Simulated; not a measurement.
# How long does CCSD(T) take for C2H6O?

C2H6O (SMILES C[CH][OH2+]) has 9 atoms, and is taken here with a charge of +1 and with spin multiplicity 2. A run at the CCSD(T)/def2-SVP level (72 basis functions) needed 17 s, on 1 thread of an Intel Xeon at 2.5 GHz (Skylake/Cascade Lake). Every run below took under a minute.

Neighbour distances: C–O 1.47 Å, C–C 1.46 Å, O–H 0.98 Å, C–H 1.09 to 1.11 Å. Single points, run with an electronic-structure code. Settings: unrestricted. Hardware for each run: 1 thread of an Intel Xeon at 2.5 GHz (Skylake/Cascade Lake).

| Method | Basis | Energy (hartree) | Correlation energy (hartree) | Wall time | Notes |
| --- | --- | --- | --- | --- | --- |
| PBE0 | def2-TZVPD (168 functions) | −154.55597 | – | 18 s | also forces |
| MP2 | def2-TZVPP (177 functions) | −154.37620 | −0.55355 | 9.6 s | 3 frozen orbitals |
| CCSD(T) | def2-SVP (72 functions) | −154.13699 | −0.49541 | 17 s | 3 frozen orbitals |

No ratio to PBE0/def2-TZVPD is drawn for MP2/def2-TZVPP or CCSD(T)/def2-SVP, since the runs differ in settings.

Another geometry was used too. Neighbour distances: C–O 1.45 Å, C–C 1.45 Å, O–H 0.98 Å, C–H 1.07 to 1.10 Å. Single point, run with an electronic-structure code. Settings: def2-SVP (72 functions); unrestricted; no search from other starts. r²SCAN-D4 took 6.3 s on 1 thread of an Intel Xeon at 2.5 GHz (Skylake/Cascade Lake). Result: energy −154.46678 hartree.

A busy host probably lengthened the run of r²SCAN-D4.

The CCSD(T)/def2-SVP run was launched with `dft run input.yaml --threads 1 --pin off --max-ram 2610MiB --events-out events.jsonl --progress --plain --runs-dir runs`.

Each time is the wall time of a single run on a host shared with other jobs, which makes it rough. The program was a development build of December 2026, and later builds may differ in speed. Unless noted, its times include a search for a lower state from other starts. The results hold for the settings shown, and need not be converged.
